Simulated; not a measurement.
# How long does CCSD(T) take for CH4Al2O?

CH4Al2O has 8 atoms, and is taken here as neutral and with spin multiplicity 1. A run at the CCSD(T)/def2-TZVPP level (202 basis functions) finished in 57 s, on 2 threads of an Arm Neoverse V2. Every run below took under a minute.

Neighbour distances include: Al–Al 2.40 Å, Al–O 1.91 Å, Al–C 1.92 to 2.12 Å, C–O 1.52 Å. Single points, computed with an electronic-structure code. Settings: def2-TZVPP (202 functions). Hardware for each run: 2 threads of an Arm Neoverse V2.

| Method | Energy (hartree) | Correlation energy (hartree) | HOMO–LUMO gap (eV) | Wall time | Notes |
| --- | --- | --- | --- | --- | --- |
| PBE-D4 | −600.18252 | – | – | 2.7 s |  |
| r²SCAN-D4 | −600.46737 | – | – | 5.5 s |  |
| B3LYP-D4 | −600.63607 | – | – | 3.3 s |  |
| PBE0-D4 | −600.22695 | – | 4.11 | 3.7 s |  |
| ωB97M-V | −600.50111 | – | – | 12 s |  |
| CCSD(T) | −599.48926 | −0.62321 | – | 57 s | 12 frozen orbitals |

On like hardware and at like settings, r²SCAN-D4 took about 2.1 times as long as PBE-D4, ωB97M-V about 4.5 times and CCSD(T) about 21 times.

The CCSD(T) run was launched with `dft run in.yaml --threads 2 --pin off --events-out ev --progress --plain --max-ram 4352MiB`.

Times are wall-clock times, each measured once on a shared host, where other jobs can slow it. The times of the program are those of a development build of December 2026. Unless noted, its times include a search for a lower state from other starts. Results belong to these settings; their convergence is not shown here.
